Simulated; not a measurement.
# The cost of calculations on BOCl

BOCl has 3 atoms, and is taken here as neutral and with spin multiplicity 1. A run at the r²SCAN-D4/def2-SVP level (46 basis functions) finished in 0.46 s, on 1 thread of an Intel Xeon 6975P-C (Granite Rapids). Every run below took under ten seconds.

Neighbour distances: O–Cl 2.00 Å, B–O 1.17 Å. Single points, computed with an electronic-structure code. Each run used 1 thread of an Intel Xeon 6975P-C (Granite Rapids).

| Method | Basis | Energy (hartree) | Wall time | Notes |
| --- | --- | --- | --- | --- |
| r²SCAN-D4 | def2-SVP (46 functions) | −559.82662 | 0.46 s | no search from other starts |
| HF | STO-3G (19 functions) | −552.59620 | 0.06 s |  |

No ratio is drawn from the two times, since the runs differ in settings.

The r²SCAN-D4/def2-SVP run was launched with `dft run input.yaml --threads 1 --pin off --max-ram 2610MiB --events-out events.jsonl --progress --plain --runs-dir runs`.

Times are wall-clock times, each measured once on a host shared with other jobs, which makes it rough. The times of the program are those of a development build of December 2026. Unless noted, its times include a search for a lower state from other starts. Results belong to these settings; their convergence is not shown here.
